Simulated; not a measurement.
# GeHOBr at 2 levels of theory: results, times and hardware

GeHOBr (SMILES [OH][Ge][Br]) has 4 atoms, and is taken here as neutral and with spin multiplicity 3, which need not be its ground state. A run at the PBE0/def2-TZVPD level (160 basis functions) needed 16 s, on 1 thread of an Arm Neoverse V1. Every run below took under a minute.

Neighbour distances: Ge–Br 2.38 Å, Ge–O 1.78 Å, O–H 0.97 Å. Single point, computed with an electronic-structure code. Settings: def2-TZVPD (160 functions); unrestricted. PBE0 took 16 s on 1 thread of an Arm Neoverse V1. Result: energy −4726.34251 hartree.

Another geometry was used too. Neighbour distances: Ge–Br 2.38 Å, Ge–O 1.74 Å, O–H 0.96 Å. Single point, computed with an electronic-structure code. Settings: def2-SVP (83 functions); unrestricted; no search from other starts. r²SCAN-D4 took 3.9 s on 1 thread of an Arm Neoverse V1. Result: energy −4726.25232 hartree.

The PBE0/def2-TZVPD run was launched with `dft run input.yaml --threads 1 --pin off --max-ram 2610MiB --events-out events.jsonl --progress --plain --runs-dir runs`.

Times are wall-clock times, each measured once on a shared host, where other jobs can slow it. The program was a development build of December 2026, and later builds may differ in speed. Unless noted, its times include a search for a lower state from other starts. Results belong to these settings; their convergence is not shown here.
